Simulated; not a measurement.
# The cost of calculations on Ag5Sn

The system is a crystal of composition Ag5Sn. A run at the r²SCAN level (6 atoms, 12×12×8 k mesh) needed 6.2 min, on 1 thread of an Intel Xeon Platinum 8488C (Sapphire Rapids). Every run below took under ten minutes.

Cell: 6 atoms, space group P-62m, edges of 5.166, 5.166 and 4.888 Å, angles of 90°, 90° and 120°, 18.83 Å³ per atom. Single points with forces, stress, bands on a path, DOS, Bader charges and populations, computed with an electronic-structure code. Settings: a 12×12×8 k mesh; no spin polarisation. Each run used 1 thread of an Intel Xeon Platinum 8488C (Sapphire Rapids).

| Method | Basis | Gap (eV) | Pressure (GPa) | Largest force (eV/Å) | Wall time | Notes |
| --- | --- | --- | --- | --- | --- | --- |
| PBE | PAW, 420 eV | none | 0.0 | 0.001 | 4.2 min | also fields on a grid |
| r²SCAN | PAW, 500 eV | none | −2.7 | 0.008 | 6.2 min |  |

No cost ratio is given, since the runs differ in settings.

The r²SCAN run was launched with `dft run input.yaml --threads 1 --pin off --max-ram 2560MiB --backend cpu --events-out ev --progress --plain --runs-dir out`.

Times are wall-clock times, each measured once on a shared host, where other jobs can slow it. The times of the program are those of a development build of December 2026. The results hold for the settings shown, and need not be converged.
